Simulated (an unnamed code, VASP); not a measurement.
# What PBE and HSE06 cost for In3GaAs4

The system is a crystal of composition In3GaAs4. A run at the HSE06 level (8 atoms, 4×4×4 k mesh) took 2.9 min in the unnamed code, on 4 threads of an Arm Neoverse V2.

Cell: 8 atoms, space group P-43m, edges of 5.998 Å, angles of 90°, 26.98 Å³ per atom. Single points with forces, stress and bands on a path, run with the unnamed code. Settings: a 4×4×4 k mesh; no spin polarisation. Hardware for each run: 4 threads of an Arm Neoverse V2.

| Method | Basis | Gap (eV) | Pressure (GPa) | Largest force (eV/Å) | Wall time |
| --- | --- | --- | --- | --- | --- |
| PBE | PAW, 420 eV | none | 2.2 | 0.007 | 12 s |
| r²SCAN | PAW, 500 eV | 0.21 | 0.0 | 0.003 | 8.1 s |
| HSE06 | PAW, 420 eV | 0.51 | 0.1 | 0.053 | 2.9 min |

No ratio to PBE is drawn for r²SCAN or HSE06, since the runs differ in settings. HSE06 gives a gap of 0.51 eV where PBE gives none.

Starting cell: 8 atoms, space group P-43m, edges of 6.080 Å, angles of 90°, 28.09 Å³ per atom. Relaxation of cell and atoms, computed with VASP 6.6.1. Settings: plane waves to 600 eV with PAW (As, Ga_d, In_d); a 4×4×4 k mesh; no spin polarisation; r²SCAN. Result: relaxed volume 26.97 Å³/atom, gap 0.20 eV.

The HSE06 run was launched with `dft run input.yaml --threads 4 --pin off --max-ram 6451MiB --backend cpu --events-out ev --progress --plain --runs-dir out`.

Times are wall-clock times, each measured once on a host shared with other jobs, which makes it rough. The times of the unnamed code are those of a development build of December 2026. Gaps are read on the k mesh, which can miss the band edges. Results belong to these settings; their convergence is not shown here.
